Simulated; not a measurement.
# How long does HSE06 take for Na31GaF32?

The system is a supercell of composition Na31GaF32. A run at the HSE06 level (64 atoms, 1×1×1 shifted k mesh) took 11 s, on one NVIDIA GB200 GPU and 8 threads of an Arm Neoverse V2.

Cell: 64 atoms, edges of 9.260 Å, angles of 90°, 12.41 Å³ per atom. Single points with forces, populations and analysis of states, computed with an electronic-structure code. Settings: a 1×1×1 shifted k mesh; no spin polarisation; symmetry off. Hardware for each run: one NVIDIA GB200 GPU and 8 threads of an Arm Neoverse V2.

| Method | Basis | Gap (eV) | Largest force (eV/Å) | Wall time |
| --- | --- | --- | --- | --- |
| r²SCAN | PAW, 500 eV | 4.58 | 0.111 | 2.9 s |
| HSE06 | PAW, 420 eV | 5.34 | 0.101 | 11 s |

No cost ratio is given, since the runs differ in settings.

The HSE06 run was launched with `dft run in.yaml --threads 8 --pin off --max-ram 118750MiB --runs-dir r --events-out ev --progress --plain --backend cuda --devices 0, --max-vram 170GiB`.

Times are wall-clock times, each measured once on a shared host, where other jobs can slow it. Other jobs may have used the GPU too. The program was a development build of December 2026, and later builds may differ in speed. Gaps lie between the cell's highest filled and lowest empty level on the k mesh. Results belong to these settings; their convergence is not shown here.
